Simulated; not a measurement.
# Timings for C2HGaS: HF and r²SCAN

C2HGaS (SMILES C1=[C]2[Ga-2]=[S+2]12) has 5 atoms, and is taken here as neutral and with spin multiplicity 1. A run at the r²SCAN-D4/def2-SVP level (83 basis functions) took 2.5 s, on 1 thread of an Intel Xeon Platinum 8259CL (Cascade Lake). Every run below took under ten seconds.

Neighbour distances include: Ga–S 2.54 Å, Ga–C 2.19 Å, C–S 1.81 to 2.04 Å, C–C 1.29 Å. Single points, run with an electronic-structure code. Hardware for each run: 1 thread of an Intel Xeon Platinum 8259CL (Cascade Lake).

| Method | Basis | Energy (hartree) | Wall time | Notes |
| --- | --- | --- | --- | --- |
| r²SCAN-D4 | def2-SVP (83 functions) | −2399.25558 | 2.5 s | no search from other starts |
| HF | STO-3G (38 functions) | −2369.26237 | 2.3 s |  |

No cost ratio is given, since the runs differ in settings.

The r²SCAN-D4/def2-SVP run was launched with `dft run input.yaml --threads 1 --pin off --max-ram 2610MiB --events-out events.jsonl --progress --plain --runs-dir runs`.

Each time is the wall time of a single run on a host shared with other jobs, which makes it rough. The program was a development build of December 2026, and later builds may differ in speed. Unless noted, its times include a search for a lower state from other starts. The results hold for the settings shown, and need not be converged.
